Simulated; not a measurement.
The cost of calculations on B4N3

B4N3 has 7 atoms, and is taken here with a charge of −1 and with spin multiplicity 3, which need not be its ground state. A run at the PBE0-D4/def2-TZVPD level (259 basis functions) finished in 3.1 s, on 4 threads of an AMD EPYC 9R45 (Zen 5). Every run below took under a minute.

Neighbour distances: B–N 1.35 to 1.39 Å, B–B 1.60 to 1.97 Å. Single points, computed with an electronic-structure code. Settings: def2-TZVPD (259 functions); unrestricted; no search from other starts. Each one ran with 4 threads of an AMD EPYC 9R45 (Zen 5).

Method   Energy (hartree)  Wall time  Notes
PBE-D4   −263.47504        2.1 s      started from an earlier run
PBE0-D4  −263.47936        3.1 s
ωB97M-V  −263.72430        15 s       started from an earlier run

No ratio to PBE-D4 is drawn for PBE0-D4 or ωB97M-V, because of different settings or a start from an earlier run. The highest filled level lies above zero in at least one run, where the extra charge is then held only by the finite basis.

The PBE0-D4 run was launched with:
    dft run in.yaml --threads 4 --pin off --events-out ev --progress --plain --max-ram 4787MiB

Each time is the wall time of a single run on a shared host, where other jobs can slow it. The program was a development build of December 2026, and later builds may differ in speed. Results belong to these settings; their convergence is not shown here.
